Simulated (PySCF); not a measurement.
# C6H13GaO3: results and run times by method

C6H13GaO3 (SMILES COC(=O)C1CCC[O+]1[GaH3-]) has 23 atoms, and is taken here as neutral and with spin multiplicity 1. An NMR calculation at the PBE0/pcSseg-1 level (259 basis functions) took 3.1 min in PySCF, on 1 thread of an Intel Xeon at 2.5 GHz. Every run below took under five minutes.

Neighbour distances include: Ga–O 2.12 Å, C–O 1.20 to 1.44 Å, C–C 1.52 to 1.53 Å, Ga–H 1.58 Å. NMR calculations, computed with PySCF 2.14.0 (with in-house routines). Settings: pcSseg-1 (259 functions); density fitting. Each run used 1 thread of an Intel Xeon at 2.5 GHz.

| Method | Mean C shielding (ppm) | Mean H shielding (ppm) | HOMO–LUMO gap (eV) | Wall time | Notes |
| --- | --- | --- | --- | --- | --- |
| KT3 | 110.7 | 27.86 | 4.95 | 3.9 min |  |
| PBE0 | 109.9 | 27.76 | 7.64 | 3.1 min | continuum solvent, chloroform; also field gradients |

No cost ratio is given, since the runs differ in settings.

Times are wall-clock times, each measured once on a shared host, where other jobs can slow it. The results hold for the settings shown, and need not be converged.
